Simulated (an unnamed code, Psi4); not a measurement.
What BLYP and CCSD(T) cost for CH4Ga

CH4Ga (SMILES [CH3][GaH]) has 6 atoms, and is taken here as neutral and with spin multiplicity 2. A run at the CCSD(T)/aug-cc-pVDZ level (95 basis functions) finished in 69 s in the unnamed code, on 1 thread of an Arm Neoverse V2.

Neighbour distances: Ga–C 1.99 Å, Ga–H 1.60 Å, C–H 1.09 Å. Single points, computed with the unnamed code. Settings: aug-cc-pVDZ (95 functions); unrestricted. Each run used 1 thread of an Arm Neoverse V2.

Method     Energy (hartree)  Correlation energy (hartree)  Wall time  Notes
BLYP       −1965.32116       –                             13 s
SVWN5      −1961.85672       –                             6.0 s
r²SCAN     −1965.24105       –                             24 s
HF         −1963.37354       –                             4.8 s
B3LYP      −1965.33738       –                             15 s
CAM-B3LYP  −1965.37130       –                             17 s
PBE0       −1964.97667       –                             14 s
B2PLYP     −1964.82167       –                             17 s       10 frozen orbitals
MP2        −1963.60503       −0.23149                      4.8 s      10 frozen orbitals
CCSD(T)    −1963.64527       −0.27173                      69 s       10 frozen orbitals

No ratio to BLYP is drawn for the higher levels, because of different settings or searches for a lower state. MP2 gives 85 % of the correlation energy of CCSD(T).

The geometry is the same as above. Single points, computed with Psi4 1.11. Settings: unrestricted.

Method            Basis                       Energy (hartree)  Correlation energy (hartree)  Dipole (D)  Notes
X3LYP-D3(BJ)+ATM  aug-cc-pVDZ (95 functions)  −1992.49504       –                             0.72        ZORA
B2PLYP            aug-cc-pVDZ (95 functions)  −1964.82167       –                             –           10 frozen orbitals; density fitting for correlation
MP2               6-311G** (86 functions)     −1980.90982       −0.62452                      –           no frozen orbitals; sfX2C; density fitting; density fitting for correlation
CCSD(T)           6-31G** (66 functions)      −1963.52262       −0.39969                      –           10 frozen orbitals

No ratio to X3LYP-D3(BJ)+ATM/aug-cc-pVDZ is drawn for B2PLYP/aug-cc-pVDZ, MP2/6-311G** or CCSD(T)/6-31G**, since the runs differ in hardware or settings.

The CCSD(T)/aug-cc-pVDZ run was launched with:
    dft run job.yaml --threads 1 --pin off --max-ram 2610MiB --events-out events.jsonl --progress --plain --runs-dir runs

Times are wall-clock times, each measured once on a host shared with other jobs, which makes it rough. The unnamed code was a development build of December 2026, and later builds may differ in speed. Unless noted, its times include a search for a lower state from other starts. Results belong to these settings; their convergence is not shown here.
